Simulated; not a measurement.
# What PBE and r²SCAN cost for Rb2MoO2F4

The system is a crystal of composition Rb2MoO2F4. A run at the r²SCAN level (18 atoms, 3×4×4 k mesh) took 56 s, on 1 thread of an Intel Xeon 6975P-C (Granite Rapids). Every run below took under a minute.

Cell: 18 atoms, space group Ama2, edges of 7.204, 7.960 and 7.960 Å, angles of 134.4°, 90° and 90°, 18.11 Å³ per atom. Single points with forces, stress, populations and field gradients, run with an electronic-structure code. Settings: a 3×4×4 k mesh; no spin polarisation. Each run used 1 thread of an Intel Xeon 6975P-C (Granite Rapids).
- PBE (plane waves to 420 eV with PAW): 27 s; gap 3.22 eV, pressure −2.0 GPa, largest force 1.115 eV/Å
- r²SCAN (plane waves to 500 eV with PAW): 56 s; gap 3.54 eV, pressure −5.1 GPa, largest force 1.720 eV/Å

No cost ratio is given, since the runs differ in settings. The forces show that the atoms are well away from equilibrium.

The r²SCAN run was launched with `dft run input.yaml --threads 1 --pin off --max-ram 2560MiB --backend cpu --events-out ev --progress --plain --runs-dir out`.

Each time is the wall time of a single run on a host shared with other jobs, which makes it rough. The times of the program are those of a development build of December 2026. Gaps are read on the k mesh, which can miss the band edges. Results belong to these settings; their convergence is not shown here.
